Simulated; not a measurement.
# What PBE and CCSDT(Q) cost for CrCl

CrCl has 2 atoms, and is taken here as neutral and with spin multiplicity 8, which need not be its ground state. A run at the CCSDT(Q)/def2-SVP level (49 basis functions) needed 24 s, on 1 thread of an Arm Neoverse V2. Every run below took under a minute.

Neighbour distances: Cr–Cl 2.20 Å. Single points, run with an electronic-structure code. Each one ran with 1 thread of an Arm Neoverse V2.

| Method | Basis | Energy (hartree) | Correlation energy (hartree) | Dipole (D) | Wall time | Notes |
| --- | --- | --- | --- | --- | --- | --- |
| LDA | def2-SVP (49 functions) | −1500.47258 | – | – | 2.4 s | unrestricted |
| PBE | def2-SVP (49 functions) | −1503.80744 | – | – | 4.0 s | unrestricted |
| r²SCAN | def2-SVP (49 functions) | −1504.18964 | – | 3.02 | 12 s | unrestricted; also forces |
| HF | def2-SVP (49 functions) | −1502.46066 | – | – | 1.7 s | unrestricted |
| B3LYP | def2-SVP (49 functions) | −1504.26697 | – | – | 2.6 s | unrestricted |
| CAM-B3LYP | def2-SVP (49 functions) | −1504.29128 | – | – | 3.2 s | unrestricted |
| PBE0 | def2-SVP (49 functions) | −1503.88018 | – | 3.00 | 2.7 s | unrestricted; also forces |
| B2PLYP | def2-SVP (49 functions) | −1503.80481 | – | – | 4.2 s | 14 frozen orbitals; unrestricted |
| MP2 | 6-31G (42 functions) | −1502.74920 | −0.16692 | – | 4.7 s | no frozen orbitals; restricted open-shell |
| RPA@PBE | def2-SVP (49 functions) | −1502.77806 | −0.33475 | – | 8.0 s | 14 frozen orbitals; unrestricted |
| CCSD(T) | def2-SVP (49 functions) | −1502.66123 | −0.20057 | – | 10 s | 14 frozen orbitals; unrestricted; also forces |
| CCSDT(Q) | def2-SVP (49 functions) | −1502.66186 | −0.20119 | – | 24 s | 14 frozen orbitals; unrestricted |

No ratio to PBE/def2-SVP is drawn for the higher levels, because of different settings or searches for a lower state. CCSDT(Q)/def2-SVP lies 0.63 millihartree below CCSD(T)/def2-SVP.

The CCSDT(Q)/def2-SVP run was launched with `dft run in.yaml --threads 1 --pin off --events-out ev --progress --plain --max-ram 2393MiB`.

Times are wall-clock times, each measured once on a shared host, where other jobs can slow it. The program was a development build of December 2026, and later builds may differ in speed. Unless noted, its times include a search for a lower state from other starts. Results belong to these settings; their convergence is not shown here.
